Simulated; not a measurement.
# The cost of calculations on C3H2Na

C3H2Na (SMILES [CH2-][C]1=[C+][Na-]1) has 6 atoms, and is taken here with a charge of −1 and with spin multiplicity 1. A run at the r²SCAN-D4/def2-SVPD level (94 basis functions) took 1.7 s, on 1 thread of an Intel Xeon 6975P-C (Granite Rapids).

Neighbour distances: Na–C 2.25 to 2.80 Å, C–C 1.25 to 1.38 Å, C–H 1.10 Å. Single points, computed with an electronic-structure code. Hardware for each run: 1 thread of an Intel Xeon 6975P-C (Granite Rapids).
- r²SCAN-D4 (def2-SVPD, 94 functions; no search from other starts): 1.7 s; energy −277.45821 hartree
- HF (STO-3G, 26 functions): 0.08 s; energy −272.78308 hartree

No cost ratio is given, since the runs differ in settings.

The r²SCAN-D4/def2-SVPD run was launched with `dft run input.yaml --threads 1 --pin off --max-ram 2610MiB --events-out events.jsonl --progress --plain --runs-dir runs`.

Times are wall-clock times, each measured once on a host shared with other jobs, which makes it rough. The times of the program are those of a development build of December 2026. Unless noted, its times include a search for a lower state from other starts. The results hold for the settings shown, and need not be converged.
